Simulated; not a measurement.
# Na32H33 at 2 levels of theory: results, times and hardware

The system is a supercell of composition Na32H33 with a charge of −1 per cell. A run at the HSE06 level (65 atoms, 1×1×1 shifted k mesh) finished in 2.2 min, on 7 threads of an Arm Neoverse V2. Every run below took under five minutes.

Cell: 65 atoms, edges of 9.586 Å, angles of 90°, 13.55 Å³ per atom. Single point with forces, populations and analysis of states, run with an electronic-structure code. Settings: plane waves to 420 eV with PAW; a 1×1×1 shifted k mesh; no spin polarisation; symmetry off. HSE06 took 2.2 min on 7 threads of an Arm Neoverse V2. Result: largest force 0.033 eV/Å.

At one k point in this cell, the results of HSE06 may be off.

Starting cell: 65 atoms, edges of 9.586 Å, angles of 90°, 13.55 Å³ per atom. Its atoms' positions may differ from those above. Relaxation of the atoms, run with an electronic-structure code. Further output: populations. Settings: plane waves to 420 eV with PAW; a 1×1×1 shifted k mesh; no spin polarisation; symmetry off. PBEsol took 69 s on 7 threads of an Arm Neoverse V2. Result: gap 2.64 eV.

The HSE06 run was launched with `dft run in.yaml --threads 7 --pin off --max-ram 13300MiB --runs-dir r --events-out ev --progress --plain`.

Times are wall-clock times, each measured once on a host shared with other jobs, which makes it rough. The times of the program are those of a development build of December 2026. Gaps lie between the cell's highest filled and lowest empty level on the k mesh. Results belong to these settings; their convergence is not shown here.
